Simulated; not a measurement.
How long does CCSD(T) take for CoCl2?

CoCl2 has 3 atoms, and is taken here as neutral and with spin multiplicity 4, which need not be its ground state. A run at the CCSD(T)/def2-TZVPP level (148 basis functions) finished in 24 s, on 2 threads of an Intel Xeon Platinum 8559C (Emerald Rapids), building on an earlier run. Every run below took under a minute.

Neighbour distances: Co–Cl 2.09 Å. Single points, run with an electronic-structure code. Settings: unrestricted; no search from other starts; started from an earlier run. Each run used 2 threads of an Intel Xeon Platinum 8559C (Emerald Rapids).

Method     Basis                       Energy (hartree)  Correlation energy (hartree)  Wall time  Notes
PBE-D4     def2-TZVP (119 functions)   −2302.70284       –                             6.5 s
revPBE-D4  def2-TZVP (119 functions)   −2303.05014       –                             5.5 s
B97M-V     def2-TZVP (119 functions)   −2302.77648       –                             26 s
r²SCAN-D4  def2-TZVP (119 functions)   −2303.24102       –                             9.5 s
HF         def2-TZVP (119 functions)   −2300.55928       –                             4.3 s
B3LYP-D4   def2-TZVP (119 functions)   −2303.38331       –                             12 s
HSE06-D4   def2-TZVP (119 functions)   −2302.75825       –                             7.0 s
ωB97M-V    def2-TZVP (119 functions)   −2303.18790       –                             27 s
B2PLYP     def2-TZVP (119 functions)   −2302.83032       –                             7.5 s      15 frozen orbitals
MP2        def2-TZVP (119 functions)   −2301.40006       −0.84078                      2.8 s      15 frozen orbitals
RPA@PBE    def2-TZVP (119 functions)   −2301.77078       −1.36653                      3.8 s      15 frozen orbitals
CCSD(T)    def2-TZVPP (148 functions)  −2301.58187       −1.01746                      24 s       15 frozen orbitals

No ratio to PBE-D4/def2-TZVP is drawn for the higher levels, because of different settings or a start from an earlier run.

The CCSD(T)/def2-TZVPP run was launched with:
    dft run in.yaml --threads 2 --pin off --events-out ev --progress --plain --max-ram 4352MiB

Each time is the wall time of a single run on a host shared with other jobs, which makes it rough. The times of the program are those of a development build of December 2026. Results belong to these settings; their convergence is not shown here.
